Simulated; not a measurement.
# C2S2O: results and run times by method

The system is a crystal of composition C2S2O. A run at the PBE0 level (20 atoms, 6×2×2 k mesh) finished in 3.0 min, on 6 threads of an AMD EPYC 7R43 (Zen 3). Every run below took under five minutes.

Starting cell: 20 atoms, space group P2_1/c, edges of 3.932, 10.886 and 8.300 Å, angles of 90°, 103.6° and 90°, 17.27 Å³ per atom. Relaxations of cell and atoms, computed with an electronic-structure code. Settings: a 2×2×2 k mesh; no spin polarisation. Each one ran with 6 threads of an AMD EPYC 7R43 (Zen 3).

| Method | Basis | Relaxed volume (Å³/atom) | Gap (eV) | Wall time |
| --- | --- | --- | --- | --- |
| LDA | PAW (an earlier set), 420 eV | 15.16 | 2.05 | 41 s |
| PBE | PAW (an earlier set), 420 eV | 24.17 | 2.73 | 90 s |
| r²SCAN | PAW (an earlier set), 500 eV | 18.34 | 2.72 | 68 s |

No ratio to PBE is drawn for r²SCAN, since the runs differ in settings.

Another cell: 20 atoms, space group P2_1/c, edges of 4.121, 10.870 and 8.485 Å, angles of 90°, 105.2° and 90°, 18.34 Å³ per atom. Single point with forces, stress, DOS, Bader charges, populations and fields on a grid, computed with an electronic-structure code. Settings: plane waves to 420 eV with PAW (an earlier set); a 6×2×2 k mesh; no spin polarisation. PBE0 took 3.0 min on 6 threads of an AMD EPYC 7R43 (Zen 3). Result: gap 4.24 eV, pressure −0.7 GPa, largest force 0.625 eV/Å.

The forces show that the atoms are well away from equilibrium.

The PBE0 run was launched with `dft run input.yaml --threads 6 --pin off --max-ram 14336MiB --backend cpu --events-out ev --progress --plain --runs-dir out`.

Each time is the wall time of a single run on a shared host, where other jobs can slow it. The program was a development build of December 2026, and later builds may differ in speed. Gaps are read on the k mesh, which can miss the band edges. The 2×2×2 mesh is coarse, and a denser one would cost more. The results hold for the settings shown, and need not be converged.
